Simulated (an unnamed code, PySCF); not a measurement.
# ZnN2H4 at 13 levels of theory: results, times and hardware

ZnN2H4 has 7 atoms, and is taken here as neutral and with spin multiplicity 1. A run at the CCSD(T)/def2-TZVPP level (182 basis functions) took 50 s in the unnamed code, on 4 threads of an Intel Xeon at 2.5 GHz, building on an earlier run.

Neighbour distances: Zn–N 1.82 to 1.83 Å, N–H 1.02 Å. Single points, run with the unnamed code. Settings: no search from other starts; started from an earlier run. Each one ran with 4 threads of an Intel Xeon at 2.5 GHz.

| Method | Basis | Energy (hartree) | Correlation energy (hartree) | HOMO–LUMO gap (eV) | Wall time | Notes |
| --- | --- | --- | --- | --- | --- | --- |
| BLYP-D4 | def2-TZVP (134 functions) | −1891.42787 | – | 4.18 | 3.6 s |  |
| PBE-D4 | def2-TZVP (134 functions) | −1890.97294 | – | 4.31 | 2.6 s |  |
| r²SCAN-D4 | def2-TZVP (134 functions) | −1891.29446 | – | 4.95 | 4.0 s |  |
| HF | def2-TZVP (134 functions) | −1889.07964 | – | 11.99 | 2.9 s |  |
| B3LYP-D4 | def2-TZVP (134 functions) | −1891.43004 | – | 5.88 | 4.2 s |  |
| HSE06-D4 | def2-TZVP (134 functions) | −1890.98505 | – | 5.66 | 4.4 s |  |
| ωB97M-V | def2-TZVP (134 functions) | −1891.22362 | – | 10.21 | 8.5 s |  |
| B2PLYP | def2-TZVP (134 functions) | −1890.97612 | – | – | 7.6 s | 11 frozen orbitals |
| MP2 | def2-TZVP (134 functions) | −1889.94378 | −0.86411 | – | 3.5 s | 11 frozen orbitals |
| RPA@PBE | def2-TZVP (134 functions) | −1890.23768 | −1.21751 | – | 4.1 s | 11 frozen orbitals |
| CCSD(T) | def2-TZVPP (182 functions) | −1890.03891 | −0.95492 | – | 50 s | 11 frozen orbitals |

No ratio to PBE-D4/def2-TZVP is drawn for the higher levels, because of different settings or a start from an earlier run.

Another geometry was used too. Neighbour distances: Zn–N 1.81 Å, N–H 1.01 Å. Single points, computed with PySCF 2.14.0. Hardware for each run: 1 thread of an Intel Xeon at 2.5 GHz (Skylake/Cascade Lake).

| Method | Basis | Energy (hartree) | HOMO–LUMO gap (eV) | Dipole (D) | Notes |
| --- | --- | --- | --- | --- | --- |
| BLYP | cc-pVDZ (91 functions) | −1891.40546 | 4.02 | 1.10 | also forces |
| HF | def2-SVP (79 functions) | −1888.69512 | 12.07 | 1.67 | also forces |
| PBE0 | def2-SVP (79 functions) | −1890.58915 | 6.28 | 1.46 | also forces |
| B2PLYP | cc-pVTZ (184 functions) | −1891.16299 | – | – | 7 frozen orbitals |

The CCSD(T)/def2-TZVPP run was launched with `dft run in.yaml --threads 4 --pin off --events-out ev --progress --plain --max-ram 3916MiB`.

Each time is the wall time of a single run on a host shared with other jobs, which makes it rough. The times of the unnamed code are those of a development build of December 2026. Results belong to these settings; their convergence is not shown here.
